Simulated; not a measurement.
Timings for CH4AlNSn: HF and r²SCAN

CH4AlNSn has 8 atoms, and is taken here as neutral and with spin multiplicity 1. A run at the r²SCAN-D4/def2-SVP level (92 basis functions) finished in 7.5 s, on 1 thread of an AMD EPYC (Zen 3). Every run below took under ten seconds.

Neighbour distances include: Sn–N 2.08 Å, Al–N 1.99 Å, Al–C 1.99 Å, C–N 1.30 Å. Single points, computed with an electronic-structure code. Each one ran with 1 thread of an AMD EPYC (Zen 3).

Method     Basis                    Energy (hartree)  Wall time  Notes
r²SCAN-D4  def2-SVP (92 functions)  −551.78344        7.5 s      no search from other starts; core potential
HF         STO-3G (50 functions)    −6295.70517       2.1 s

No ratio is drawn from the two times, since the runs differ in settings.

The r²SCAN-D4/def2-SVP run was launched with:
    dft run input.yaml --threads 1 --pin off --max-ram 2610MiB --events-out events.jsonl --progress --plain --runs-dir runs

Times are wall-clock times, each measured once on a host shared with other jobs, which makes it rough. The program was a development build of December 2026, and later builds may differ in speed. Unless noted, its times include a search for a lower state from other starts. Results belong to these settings; their convergence is not shown here.
